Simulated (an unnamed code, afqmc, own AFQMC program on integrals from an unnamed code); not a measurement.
How long does AFQMC/CISD take for CH3MgO?

CH3MgO (SMILES C[O][Mg]) has 6 atoms, and is taken here as neutral and with spin multiplicity 2. A run at the AFQMC/CISD/def2-TZVP level (112 basis functions) took 4.1 min in afqmc, on one NVIDIA H100 GPU and 2 threads of an AMD EPYC 7R13 (Zen 3), building on an earlier run.

Neighbour distances: Mg–O 1.77 Å, C–O 1.38 Å, C–H 1.10 Å. Single points, computed with the unnamed code. Settings: unrestricted.

Method     Basis                       Energy (hartree)  Correlation energy (hartree)  Dipole (D)  Hardware                                            Notes
LDA        def2-TZVPP (136 functions)  −313.39078        –                             –           2 threads, AMD EPYC 7R13 (Zen 3)
revPBE-D4  def2-TZVPP (136 functions)  −315.18696        –                             –           2 threads, AMD EPYC 7R13 (Zen 3)
B97M-V     def2-TZVPP (136 functions)  −315.18521        –                             –           2 threads, AMD EPYC 7R13 (Zen 3)
r²SCAN-D4  def2-TZVPP (136 functions)  −315.17003        –                             1.62        2 threads, AMD EPYC 7R13 (Zen 3)                    also forces
HSE06-D4   def2-TZVPP (136 functions)  −315.01164        –                             –           2 threads, AMD EPYC 7R13 (Zen 3)
LC-ωPBE    def2-TZVPP (136 functions)  −315.11276        –                             –           2 threads, AMD EPYC 7R13 (Zen 3)
PBE0-D4    def2-TZVPP (136 functions)  −315.02336        –                             –           2 threads, AMD EPYC 7R13 (Zen 3)
PBE-QIDH   def2-TZVPP (136 functions)  −314.97056        –                             –           2 threads, AMD EPYC 7R13 (Zen 3)                    3 frozen orbitals
RPA@PBE    def2-TZVPP (136 functions)  −315.06519        −0.95017                      –           2 threads, AMD EPYC 7R13 (Zen 3)                    3 frozen orbitals
CCSD(T)    def2-TZVPP (136 functions)  −314.77976        −0.63424                      –           1 × NVIDIA H100 + 2 threads, AMD EPYC 7R13 (Zen 3)  3 frozen orbitals
CCSD(T)    def2-QZVPP (267 functions)  −314.86504        −0.70385                      –           1 × NVIDIA H100 + 2 threads, AMD EPYC 7R13 (Zen 3)  3 frozen orbitals

No ratio to LDA/def2-TZVPP is drawn for the higher levels, because of different hardware or settings or searches for a lower state.

Another geometry was used too. Neighbour distances: Mg–O 1.78 Å, C–O 1.37 Å, C–H 1.11 Å. Single point, run with afqmc (an in-house AFQMC program). Settings: def2-TZVP (112 functions); unrestricted; 15 correlated electrons; integrals made beforehand. AFQMC/CISD (phaseless, with the CISD trial state; statistical error 0.25 millihartree; time includes a release of the constraint) took 4.1 min on one NVIDIA H100 GPU and 2 threads of an AMD EPYC 7R13 (Zen 3). Result: energy −314.60339 hartree.

The AFQMC/CISD/def2-TZVP run was launched with:
    afqmc ham --method phaseless --trial cisd --walkers 800 --populations 20 --least-time 60 --time-step 0.005 --steps-per-block 50 --equilibration-blocks 28 --max-blocks 4000 --target-error 0.00023 --factor-cut 1e-05 --start spin_pure --seed 5228 --release-times 0.24,0.51,0.99,1.5 --release-step 0.03 --release-every 4 --taylor-order 6

Each time is the wall time of a single run on a shared host, where other jobs can slow it. Other jobs may have used the GPU too. The unnamed code was a development build of December 2026. The results hold for the settings shown, and need not be converged.
